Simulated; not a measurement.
Timings for SiNH3Se: PBE, CCSD(T) and more

SiNH3Se (SMILES N=[SiH][SeH]) has 6 atoms, and is taken here as neutral and with spin multiplicity 1. A run at the CCSD(T)/def2-TZVPP level (163 basis functions) finished in 1.9 min, on 4 threads of an Arm Neoverse V2. Every run below took under five minutes.

Neighbour distances include: Si–Se 2.26 Å, Si–N 1.62 Å, Se–H 1.43 Å, Si–H 1.46 Å. The geometry need not be a minimum. Single points with forces, run with an electronic-structure code. Settings: def2-TZVPP (163 functions). Each run used 4 threads of an Arm Neoverse V2.

Method      Energy (hartree)  Correlation energy (hartree)  HOMO–LUMO gap (eV)  Dipole (D)  Wall time  Notes
LDA         −2742.59089       –                             –                   1.49        0.81 s
PBE-D4      −2747.06034       –                             –                   1.45        1.4 s
r²SCAN-D4   −2747.56197       –                             –                   1.54        2.4 s
PBE0-D4     −2747.15896       –                             5.59                1.68        1.7 s
r²SCAN0-D4  −2747.53698       –                             –                   1.74        3.3 s
ωB97M-V     −2747.44809       –                             –                   1.83        6.0 s
CCSD(T)     −2745.64014       −0.65205                      –                   –           1.9 min    15 frozen orbitals

At the same numerical settings on the same kind of machine, r²SCAN-D4 took about 1.8 times as long as PBE-D4, ωB97M-V about 4.4 times and CCSD(T) about 86 times.

The CCSD(T) run was launched with:
    dft run in.yaml --threads 4 --pin off --events-out ev --progress --plain --max-ram 5222MiB

Each time is the wall time of a single run on a host shared with other jobs, which makes it rough. The times of the program are those of a development build of December 2026. Unless noted, its times include a search for a lower state from other starts. Results belong to these settings; their convergence is not shown here.
